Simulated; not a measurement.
# Timings for Mg13O11: r²SCAN and HSE06

The system is a supercell of composition Mg13O11 with a charge of +3 per cell. A run at the HSE06 level (24 atoms, 1×1×1 shifted k mesh) took 11 s, on one NVIDIA H100 GPU and 4 threads of an AMD EPYC 7R13 (Zen 3).

Cell: 24 atoms, edges of 5.960, 5.960 and 8.940 Å, angles of 60°, 9.36 Å³ per atom. Single points with forces, populations and analysis of states, computed with an electronic-structure code. Settings: a 1×1×1 shifted k mesh; spin-polarised; symmetry off.

| Method | Basis | Gap (eV) | Largest force (eV/Å) | Net moment (μB) | Wall time | Hardware |
| --- | --- | --- | --- | --- | --- | --- |
| r²SCAN | PAW, 500 eV | 1.75 | 0.145 | 1.00 | 18 s | 4 threads, AMD EPYC 7R13 (Zen 3) |
| HSE06 | PAW, 420 eV | 2.33 | 0.176 | 1.00 | 11 s | 1 × NVIDIA H100 + 4 threads, AMD EPYC 7R13 (Zen 3) |

No ratio is drawn from the two times, since the runs differ in hardware and settings. At one k point in this cell, the results of HSE06 may be off.

The HSE06 run was launched with `dft run in.yaml --threads 4 --pin off --max-ram 61750MiB --runs-dir r --events-out ev --progress --plain --backend cuda --devices 0, --max-vram 37GiB`.

Each time is the wall time of a single run on a host shared with other jobs, which makes it rough. Other jobs may have used the GPU too. The times of the program are those of a development build of December 2026. With spin, its times can include a search for a lower state. Gaps lie between the cell's highest filled and lowest empty level on the k mesh. The 1×1×1 mesh is coarse, and a denser one would cost more. The results hold for the settings shown, and need not be converged.
